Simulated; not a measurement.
# EuPdIn2: results and run times by method

The system is a crystal of composition EuPdIn2. A relaxation of cell and atoms at the r²SCAN level (8 atoms, 8×8×4 k mesh) finished in 3.9 min, on 8 threads of an Arm Neoverse V2. Every run below took under five minutes.

Starting cell: 8 atoms, space group Cmcm, edges of 5.760, 5.760 and 7.920 Å, angles of 90°, 90° and 133.1°, 23.98 Å³ per atom. Relaxations of cell and atoms, computed with an electronic-structure code. Further output: populations. Settings: an 8×8×4 k mesh; spin-polarised. Hardware for each run: 8 threads of an Arm Neoverse V2.
- PBE (plane waves to 420 eV with PAW; also fields on a grid): 2.1 min; relaxed volume 24.12 Å³/atom, no gap, net moment 13.99 μB
- PBEsol (plane waves to 420 eV with PAW): 2.1 min; relaxed volume 22.66 Å³/atom, no gap, net moment 13.93 μB
- r²SCAN (plane waves to 500 eV with PAW): 3.9 min; relaxed volume 23.59 Å³/atom, no gap, net moment 14.19 μB

No ratio to PBE is drawn for r²SCAN, since the runs differ in settings.

The r²SCAN run was launched with `dft run input.yaml --threads 8 --pin off --max-ram 14336MiB --backend cpu --events-out ev --progress --plain --runs-dir out`.

Times are wall-clock times, each measured once on a shared host, where other jobs can slow it. The times of the program are those of a development build of December 2026. Some runs may not have reached the lowest state. Results belong to these settings; their convergence is not shown here.
